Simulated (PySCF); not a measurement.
# C6H10S: results and run times by method

C6H10S (SMILES SC1CC=CCC1) has 17 atoms, and is taken here as neutral and with spin multiplicity 1. A run at the B3LYP/def2-SVP level (152 basis functions) took 16 s in PySCF, on 1 thread of an Arm Neoverse N1.

Neighbour distances: C–S 1.84 Å, C–C 1.32 to 1.53 Å, S–H 1.33 Å, C–H 1.08 to 1.10 Å. Single point, computed with PySCF 2.14.0 (with in-house routines). Settings: def2-SVP (152 functions); density fitting; continuum solvent, benzene. B3LYP took 16 s on 1 thread of an Arm Neoverse N1. Result: energy −632.55971 hartree, HOMO–LUMO gap 6.73 eV, dipole 1.76 D.

The geometry is the same as above. NMR calculation, run with PySCF 2.14.0 (with in-house routines). Settings: pcSseg-1 (176 functions); density fitting; continuum solvent, benzene. KT3 took 34 s on 1 thread of an Arm Neoverse N1. Result: mean C shielding 118.0 ppm, mean H shielding 28.79 ppm, HOMO–LUMO gap 5.03 eV.

Each time is the wall time of a single run on a shared host, where other jobs can slow it. The results hold for the settings shown, and need not be converged.
